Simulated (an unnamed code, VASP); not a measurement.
# How long does HSE06 take for Ca3MgS4?

The system is a periodic cell of composition Ca3MgS4. A run at the HSE06 level (64 atoms, 1×1×1 k mesh) finished in 4.5 min in the unnamed code, on 7 threads of an Arm Neoverse V2.

Cell: 64 atoms, space group P1, edges of 11.048 Å, angles of 90°, 21.07 Å³ per atom. Single point with forces, populations and analysis of states, computed with the unnamed code. Settings: plane waves to 420 eV with PAW; a 1×1×1 k mesh; no spin polarisation. HSE06 took 4.5 min on 7 threads of an Arm Neoverse V2. Result: gap 3.45 eV, largest force 0.096 eV/Å.

The cell is the same as above. Single point with forces and stress, run with VASP 6.6.1. Settings: plane waves to 520 eV with PAW (Ca_sv, Mg, S); a 1×1×1 shifted k mesh; no spin polarisation; PBEsol on one NVIDIA H100 GPU and 1 MPI rank on an AMD EPYC 7R13 (Zen 3). Result: gap 3.83 eV, pressure 0.1 GPa, largest force 0.028 eV/Å.

The HSE06 run was launched with `dft run in.yaml --threads 7 --pin off --max-ram 13300MiB --runs-dir r --events-out ev --progress --plain`.

Each time is the wall time of a single run on a host shared with other jobs, which makes it rough. The unnamed code was a development build of December 2026, and later builds may differ in speed. Gaps are read on the k mesh, which can miss the band edges. Results belong to these settings; their convergence is not shown here.
